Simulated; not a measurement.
# The cost of calculations on C3H10AlNO

C3H10AlNO has 16 atoms, and is taken here with a charge of −1 and with spin multiplicity 2. A run at the B97M-V/pcseg-2 level (324 basis functions) took 14 s, on one NVIDIA H100 GPU and 2 threads of an AMD EPYC 7R13 (Zen 3).

Neighbour distances include: Al–O 1.69 Å, Al–N 1.77 Å, C–O 1.39 Å, C–N 1.44 Å. Single points with forces, run with an electronic-structure code. Settings: unrestricted.

| Method | Basis | Energy (hartree) | Wall time | Hardware | Notes |
| --- | --- | --- | --- | --- | --- |
| B97M-V | pcseg-2 (324 functions) | −492.77295 | 14 s | 1 × NVIDIA H100 + 2 threads, AMD EPYC 7R13 (Zen 3) |  |
| B2GP-PLYP | 6-31G (78 functions) | −491.97649 | 9.5 s | 2 threads, AMD EPYC 7R13 (Zen 3) | 10 frozen orbitals |

No ratio is drawn from the two times, since the runs differ in hardware and settings.

The B97M-V/pcseg-2 run was launched with `dft run in.yaml --threads 2 --pin off --events-out ev --progress --plain --max-ram 20480MiB --backend cuda --devices 0, --max-vram 18GiB`.

Each time is the wall time of a single run on a host shared with other jobs, which makes it rough. Other jobs may have used the GPU too. The program was a development build of December 2026, and later builds may differ in speed. Unless noted, its times include a search for a lower state from other starts. Results belong to these settings; their convergence is not shown here.
